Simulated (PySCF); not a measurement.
# What PBE and PBE0 cost for C5H8N2

C5H8N2 (SMILES [H]N=CC=CC=NC) has 15 atoms, and is taken here as neutral and with spin multiplicity 1. An NMR calculation at the PBE0/pcSseg-1 level (159 basis functions) finished in 14 s in PySCF, on 1 thread of an AMD EPYC 9R45 (Zen 5).

Neighbour distances: C–N 1.26 to 1.43 Å, C–C 1.34 to 1.45 Å, N–H 1.02 Å, C–H 1.08 to 1.09 Å. NMR calculations, run with PySCF 2.14.0 (with in-house routines). Settings: pcSseg-1 (159 functions); density fitting. Each one ran with 1 thread of an AMD EPYC 9R45 (Zen 5).

| Method | Mean C shielding (ppm) | Mean H shielding (ppm) | HOMO–LUMO gap (eV) | Wall time | Notes |
| --- | --- | --- | --- | --- | --- |
| PBE | 53.0 | 25.09 | 2.41 | 17 s |  |
| PBE0 | 55.7 | 25.23 | 4.81 | 14 s | also field gradients and a triplet excitation |

No cost ratio is given, since the runs differ in settings.

Times are wall-clock times, each measured once on a shared host, where other jobs can slow it. The results hold for the settings shown, and need not be converged.
